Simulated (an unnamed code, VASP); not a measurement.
# What PBE and r²SCAN cost for FeCuSeO

The system is a crystal of composition FeCuSeO. A run at the r²SCAN level (8 atoms, 9×9×4 k mesh) finished in 20 min in VASP, with 1 MPI rank on an Intel Xeon 6975P-C (Granite Rapids).

Cell: 8 atoms, space group P4/nmm, edges of 3.929, 3.929 and 8.887 Å, angles of 90°, 17.15 Å³ per atom. Single point with forces, stress, bands on a path, DOS, Bader charges, populations and fields on a grid, run with the unnamed code. Settings: plane waves to 420 eV with PAW; a 9×9×4 k mesh; no spin polarisation; started from an earlier run; PBE. Result: no gap, pressure −9.4 GPa, largest force 1.352 eV/Å.

The forces show that the atoms are well away from equilibrium.

Another cell: 8 atoms, space group P4/nmm, edges of 3.988, 3.988 and 9.021 Å, angles of 90°, 17.93 Å³ per atom. Single point with forces, stress and fields on a grid, run with VASP 6.6.1. Settings: plane waves to 660 eV with PAW (Cu, Fe, O, Se); a 9×9×4 k mesh; no spin polarisation. r²SCAN took 20 min with 1 MPI rank on an Intel Xeon 6975P-C (Granite Rapids). Result: no gap, pressure −15.0 GPa, largest force 1.893 eV/Å.

The forces show that the atoms are well away from equilibrium. The time of r²SCAN includes a first step with PBE, which took 5.1 min.

Each step of the r²SCAN run was launched with `mpirun -np 1 vasp_std > vasp.out`.

Times are wall-clock times, each measured once on a host shared with other jobs, which makes it rough. The unnamed code was a development build of December 2026. The results hold for the settings shown, and need not be converged.
